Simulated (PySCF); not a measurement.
# C6H13BO2: results and run times by method

C6H13BO2 (SMILES CC(C)(C)C1COBO1) has 22 atoms, and is taken here as neutral and with spin multiplicity 1. An NMR calculation at the B3LYP/pcSseg-1 level (218 basis functions) needed 79 s in PySCF, on 1 thread of an Arm Neoverse N1. Every run below took under five minutes.

Neighbour distances include: C–O 1.42 to 1.43 Å, B–O 1.36 Å, C–C 1.53 to 1.55 Å, C–H 1.10 Å. NMR calculations, run with PySCF 2.14.0 (with in-house routines). Settings: pcSseg-1 (218 functions); density fitting. Hardware for each run: 1 thread of an Arm Neoverse N1.

| Method | Mean C shielding (ppm) | Mean H shielding (ppm) | HOMO–LUMO gap (eV) | Wall time | Notes |
| --- | --- | --- | --- | --- | --- |
| B3LYP | 134.3 | 29.56 | 8.35 | 79 s |  |
| PBE0 | 141.0 | 29.37 | 8.72 | 88 s | continuum solvent, dimethylsulfoxide; also field gradients |

No ratio is drawn from the two times, since the runs differ in settings.

Each time is the wall time of a single run on a host shared with other jobs, which makes it rough. Results belong to these settings; their convergence is not shown here.
